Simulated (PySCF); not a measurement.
# C4H11BOSi at 2 levels of theory: results, times and hardware

C4H11BOSi (SMILES C=CO[SiH2]B(C)C) has 18 atoms, and is taken here as neutral and with spin multiplicity 1. An NMR calculation at the PBE0/pcSseg-1 level (181 basis functions) took 20 s in PySCF, on 1 thread of an Arm Neoverse V2. Every run below took under a minute.

Neighbour distances include: Si–O 1.70 Å, B–Si 2.03 Å, C–O 1.34 Å, C–C 1.34 Å. NMR calculations, run with PySCF 2.14.0 (with in-house routines). Settings: pcSseg-1 (181 functions); density fitting. Each run used 1 thread of an Arm Neoverse V2.
- PBE0 (continuum solvent, methanol): 20 s; mean C shielding 110.5 ppm, mean H shielding 28.15 ppm, HOMO–LUMO gap 5.54 eV
- ωB97X-D: 26 s; mean C shielding 110.8 ppm, mean H shielding 28.41 ppm, HOMO–LUMO gap 8.97 eV

No ratio is drawn from the two times, since the runs differ in settings.

Each time is the wall time of a single run on a shared host, where other jobs can slow it. Results belong to these settings; their convergence is not shown here.
